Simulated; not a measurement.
# Timings for B4BiP3: PBE and r²SCAN

The system is a crystal of composition B4BiP3. A run at the r²SCAN level (8 atoms, 6×6×6 k mesh) needed 16 s, on 2 threads of an Arm Neoverse N1.

Cell: 8 atoms, space group P-43m, edges of 4.766 Å, angles of 90°, 13.53 Å³ per atom. Single points with forces, stress and bands on a path, computed with an electronic-structure code. Settings: a 6×6×6 k mesh; no spin polarisation. Hardware for each run: 2 threads of an Arm Neoverse N1.

| Method | Basis | Gap (eV) | Pressure (GPa) | Largest force (eV/Å) | Wall time |
| --- | --- | --- | --- | --- | --- |
| PBE | PAW, 420 eV | 0.25 | 1.3 | 0.106 | 6.7 s |
| r²SCAN | PAW, 500 eV | 0.40 | 0.0 | 0.004 | 16 s |

No cost ratio is given, since the runs differ in settings.

The r²SCAN run was launched with `dft run input.yaml --threads 2 --pin off --max-ram 3686MiB --backend cpu --events-out ev --progress --plain --runs-dir out`.

Times are wall-clock times, each measured once on a host shared with other jobs, which makes it rough. The program was a development build of December 2026, and later builds may differ in speed. Gaps are read on the k mesh, which can miss the band edges. The results hold for the settings shown, and need not be converged.
